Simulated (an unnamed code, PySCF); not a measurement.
# HfSiH3OI3 at 9 levels of theory: results, times and hardware

HfSiH3OI3 has 9 atoms, and is taken here as neutral and with spin multiplicity 1. A run at the CCSD(T)/def2-SVP level (157 basis functions) finished in 6.5 min in PySCF, on 2 threads of an AMD EPYC 9R45 (Zen 5).

Neighbour distances include: Hf–I 2.70 Å, Hf–Si 3.54 Å, Hf–O 1.89 Å, Si–O 1.65 Å. Single points, run with PySCF 2.14.0. Settings: density fitting; core potential. Each run used 2 threads of an AMD EPYC 9R45 (Zen 5).

| Method | Basis | Energy (hartree) | Correlation energy (hartree) | HOMO–LUMO gap (eV) | Dipole (D) | Wall time | Notes |
| --- | --- | --- | --- | --- | --- | --- | --- |
| PBE-D4 | def2-TZVPP (321 functions) | −1307.80049 | – | 3.82 | 1.71 | 35 s |  |
| SVWN5 | def2-TZVPP (321 functions) | −1305.00816 | – | 3.77 | 1.79 | 29 s |  |
| r²SCAN-D4 | def2-TZVPP (321 functions) | −1308.36059 | – | 4.26 | 1.74 | 49 s |  |
| B3LYP-D4 | def2-TZVPP (321 functions) | −1308.38819 | – | 5.19 | 1.74 | 20 s |  |
| PBE0-D4 | def2-TZVPP (321 functions) | −1307.87671 | – | 5.60 | 1.75 | 20 s |  |
| ωB97M-V | def2-TZVPP (321 functions) | −1307.86715 | – | 9.47 | 1.83 | 98 s |  |
| B2PLYP | def2-TZVPP (321 functions) | −1307.27851 | – | – | – | 23 s | 18 frozen orbitals |
| MP2 | def2-TZVPP (321 functions) | −1305.57817 | −2.16863 | – | – | 11 s | 18 frozen orbitals |
| CCSD(T) | def2-SVP (157 functions) | −1304.07544 | −0.92021 | – | – | 6.5 min | 18 frozen orbitals |

On like hardware and at like settings, ωB97M-V/def2-TZVPP took about 2.9 times as long as PBE-D4/def2-TZVPP, B2PLYP/def2-TZVPP about 0.67 times and MP2/def2-TZVPP about 0.33 times. A ratio under one can come from fewer iterations or a quieter host. No ratio to PBE-D4/def2-TZVPP is drawn for CCSD(T)/def2-SVP, since the runs differ in settings.

Neighbour distances include: Hf–I 2.70 Å, Hf–Si 3.54 Å, Hf–O 1.89 Å, Si–O 1.65 Å. Single points with forces, run with the unnamed code. Settings: def2-TZVPP (321 functions); core potential.

| Method | Energy (hartree) | Dipole (D) | Hardware |
| --- | --- | --- | --- |
| ωB97M-V | −1307.86701 | 1.82 | 8 threads, Intel Xeon 6975P-C (Granite Rapids) |
| ωB97M-V | −1307.86701 | 1.82 | 1 × NVIDIA H100 + 2 threads, AMD EPYC 7R13 (Zen 3) |

The CCSD(T)/def2-SVP run was launched with `python input.py`.

Times are wall-clock times, each measured once on a shared host, where other jobs can slow it. The unnamed code was a development build of December 2026. Results belong to these settings; their convergence is not shown here.
